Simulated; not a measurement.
# How long does r²SCAN take for C2H9AlGeS?

C2H9AlGeS has 14 atoms, and is taken here as neutral and with spin multiplicity 1. A run at the r²SCAN-D4/def2-SVP level (141 basis functions) took 2.4 s, on 2 threads of an Intel Xeon 6975P-C (Granite Rapids). Every run below took under ten seconds.

Neighbour distances include: Al–Ge 3.01 Å, Ge–C 1.97 Å, Al–S 2.42 Å, C–S 1.89 Å. Single points, run with an electronic-structure code. Each one ran with 2 threads of an Intel Xeon 6975P-C (Granite Rapids).
- r²SCAN-D4 (def2-SVP, 141 functions; no search from other starts): 2.4 s; energy −2798.60779 hartree, HOMO–LUMO gap 5.74 eV
- HF (STO-3G, 55 functions): 0.32 s; energy −2764.01997 hartree

No cost ratio is given, since the runs differ in settings.

The r²SCAN-D4/def2-SVP run was launched with `dft run input.yaml --threads 2 --pin off --max-ram 5220MiB --events-out events.jsonl --progress --plain --runs-dir runs`.

Each time is the wall time of a single run on a host shared with other jobs, which makes it rough. The program was a development build of December 2026, and later builds may differ in speed. Unless noted, its times include a search for a lower state from other starts. Results belong to these settings; their convergence is not shown here.
